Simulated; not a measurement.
AlP at 3 levels of theory: results, times and hardware

The system is a periodic cell of composition AlP. A run at the HSE06 level (128 atoms, 1×1×1 shifted k mesh) finished in 97 s, on one NVIDIA GB300 GPU and 8 threads of an Arm Neoverse V2.

Cell: 128 atoms, space group F-43m, edges of 15.471 Å, angles of 60°, 20.46 Å³ per atom. Single points with forces, populations and analysis of states, computed with an electronic-structure code. Settings: a 1×1×1 shifted k mesh; no spin polarisation; symmetry off. Hardware for each run: one NVIDIA GB300 GPU and 8 threads of an Arm Neoverse V2.

Method  Basis        Gap (eV)  Largest force (eV/Å)  Wall time  Notes
PBEsol  PAW, 420 eV  1.64      0.011                 20 s       also stress
r²SCAN  PAW, 500 eV  2.11      0.010                 31 s
HSE06   PAW, 420 eV  2.50      0.011                 97 s

No ratio to PBEsol is drawn for r²SCAN or HSE06, since the runs differ in settings. From PBEsol to HSE06 the gap goes from 1.64 to 2.50 eV.

Each time is the wall time of a single run on a host shared with other jobs, which makes it rough. Other jobs may have used the GPU too. The program was a development build of December 2026, and later builds may differ in speed. Gaps are read on the k mesh, which can miss the band edges. Results belong to these settings; their convergence is not shown here.
